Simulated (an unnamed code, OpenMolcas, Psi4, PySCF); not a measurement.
CH2BF3O at 19 levels of theory: results, times and hardware

CH2BF3O (SMILES OC(F)B(F)F) has 8 atoms, and is taken here as neutral and with spin multiplicity 1. A run at the CCSD(T)/def2-TZVPP level (214 basis functions) needed 2.1 min in the unnamed code, on 4 threads of an Arm Neoverse V1.

Neighbour distances include: C–F 1.39 Å, C–O 1.38 Å, B–F 1.31 Å, B–C 1.60 Å. Single points, run with the unnamed code. Hardware for each run: 4 threads of an Arm Neoverse V1.

Method      Basis                       Energy (hartree)  Correlation energy (hartree)  HOMO–LUMO gap (eV)  Dipole (D)  Wall time  Notes
BLYP-D4     def2-TZVPP (214 functions)  −439.17492        –                             5.95                –           1.6 s
revPBE-D4   def2-TZVPP (214 functions)  −439.08758        –                             6.00                –           1.4 s
B97M-V      def2-TZVPP (214 functions)  −439.10123        –                             –                   –           6.5 s
r²SCAN-D4   def2-TZVPP (214 functions)  −439.02668        –                             6.73                2.30        3.4 s      also forces
HSE06-D4    def2-TZVPP (214 functions)  −438.76270        –                             7.90                –           2.2 s
PBE0-D4     def2-TZVPP (214 functions)  −438.78173        –                             8.70                –           2.1 s
r²SCANh-D4  def2-TZVPP (214 functions)  −439.00339        –                             7.74                –           3.4 s
B2PLYP      def2-TZVPP (214 functions)  −438.96319        –                             –                   –           3.6 s      6 frozen orbitals
MP2         def2-QZVPP (402 functions)  −438.57695        −1.34457                      –                   –           13 s       6 frozen orbitals
RPA@PBE     def2-TZVPP (214 functions)  −439.01240        −1.87134                      –                   –           3.7 s      6 frozen orbitals
CCSD(T)     def2-TZVPP (214 functions)  −438.50105        −1.28810                      –                   –           2.1 min    6 frozen orbitals

At the same numerical settings on the same kind of machine, B2PLYP/def2-TZVPP took about 2.3 times as long as BLYP-D4/def2-TZVPP, RPA@PBE/def2-TZVPP about 2.4 times and CCSD(T)/def2-TZVPP about 83 times. No ratio to BLYP-D4/def2-TZVPP is drawn for r²SCAN-D4/def2-TZVPP or MP2/def2-QZVPP, since the runs differ in settings.

Neighbour distances include: C–F 1.39 Å, C–O 1.38 Å, B–F 1.31 Å, B–C 1.60 Å. Single points, run with Psi4 1.11. Settings: def2-SVP (94 functions).

Method   Energy (hartree)  Correlation energy (hartree)  HOMO–LUMO gap (eV)  Dipole (D)  Hardware                                             Notes
PBE      −438.23955        –                             5.86                2.23        1 thread, Intel Xeon Platinum 8259CL (Cascade Lake)  also forces
r²SCAN   −438.48500        –                             6.73                2.35        1 thread, Intel Xeon Platinum 8259CL (Cascade Lake)
HF       −436.67024        –                             17.04               2.73        1 thread, Intel Xeon Platinum 8259CL (Cascade Lake)  also forces
ωB97M-V  −438.56918        –                             13.26               2.37        1 thread, Intel Xeon 6975P-C (Granite Rapids)
B2PLYP   −438.33608        –                             –                   –           1 thread, Intel Xeon 6975P-C (Granite Rapids)        6 frozen orbitals; density fitting for correlation
MP2      −437.61440        −0.94416                      –                   –           1 thread, Intel Xeon Platinum 8259CL (Cascade Lake)  6 frozen orbitals
MP3      −437.62429        −0.95405                      –                   –           1 thread, Intel Xeon 6975P-C (Granite Rapids)        6 frozen orbitals
CCSD     −437.63848        −0.96823                      –                   –           1 thread, Intel Xeon Platinum 8259CL (Cascade Lake)  6 frozen orbitals

MP2 gives 98 % of the correlation energy of CCSD.

The geometry is the same as just above. Single points, computed with PySCF 2.14.0. Settings: def2-SVP (94 functions).

Method   Energy (hartree)  Correlation energy (hartree)  HOMO–LUMO gap (eV)  Dipole (D)  Hardware                         Notes
PBE      −438.23955        –                             5.86                2.23        1 thread, Arm Neoverse V1
r²SCAN   −438.48499        –                             6.73                2.35        1 thread, Arm Neoverse V1
HF       −436.67024        –                             17.04               2.73        1 thread, Intel Xeon at 2.7 GHz  also forces
B3LYP    −438.69079        –                             8.17                2.36        1 thread, Arm Neoverse V1
B2PLYP   −438.33610        –                             –                   –           1 thread, Arm Neoverse V1        6 frozen orbitals
CCSD(T)  −437.65783        −0.98759                      –                   –           1 thread, Arm Neoverse V1        6 frozen orbitals

The geometry is the same as just above. Single points, computed with OpenMolcas 26.06. Settings: def2-SVP (94 functions). Each run used 1 thread of an Intel Xeon Platinum 8375C (Ice Lake).

Method  Energy (hartree)  Correlation energy (hartree)  HOMO–LUMO gap (eV)  Dipole (D)  Notes
PBE     −438.23955        –                             5.86                2.23        also forces
r²SCAN  −438.48499        –                             6.73                2.35        also forces
HF      −436.67024        –                             17.04               2.73        also forces
PBE0    −438.24808        –                             8.73                2.41        also forces
B2PLYP  −438.33610        –                             –                   –           6 frozen orbitals
MP2     −437.61440        −0.94416                      –                   –           6 frozen orbitals

The CCSD(T)/def2-TZVPP run was launched with:
    dft run in.yaml --threads 4 --pin off --events-out ev --progress --plain --max-ram 10444MiB

Each time is the wall time of a single run on a shared host, where other jobs can slow it. The unnamed code was a development build of December 2026, and later builds may differ in speed. Unless noted, its times include a search for a lower state from other starts. Results belong to these settings; their convergence is not shown here.
